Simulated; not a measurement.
# What PBE and PBE0 cost for ZrAl6

ZrAl6 has 7 atoms, and is taken here as neutral and with spin multiplicity 3, which need not be its ground state. A run at the PBE0-D4/def2-TZVP level (262 basis functions) finished in 2.0 min, on 4 threads of an Arm Neoverse V2.

Neighbour distances: Zr–Al 2.78 Å, Al–Al 2.57 to 2.78 Å. Single points, run with an electronic-structure code. Settings: def2-TZVP (262 functions); unrestricted; no search from other starts; core potential. Hardware for each run: 4 threads of an Arm Neoverse V2.

| Method | Energy (hartree) | Wall time | Notes |
| --- | --- | --- | --- |
| PBE-D4 | −1500.90600 | 20 s | started from an earlier run |
| r²SCAN-D4 | −1501.52153 | 90 s | started from an earlier run |
| PBE0-D4 | −1500.97894 | 2.0 min |  |

No ratio to PBE-D4 is drawn for r²SCAN-D4 or PBE0-D4, because of different settings or a start from an earlier run.

The PBE0-D4 run was launched with `dft run in.yaml --threads 4 --pin off --events-out ev --progress --plain --max-ram 4787MiB`.

Each time is the wall time of a single run on a shared host, where other jobs can slow it. The program was a development build of December 2026, and later builds may differ in speed. The results hold for the settings shown, and need not be converged.
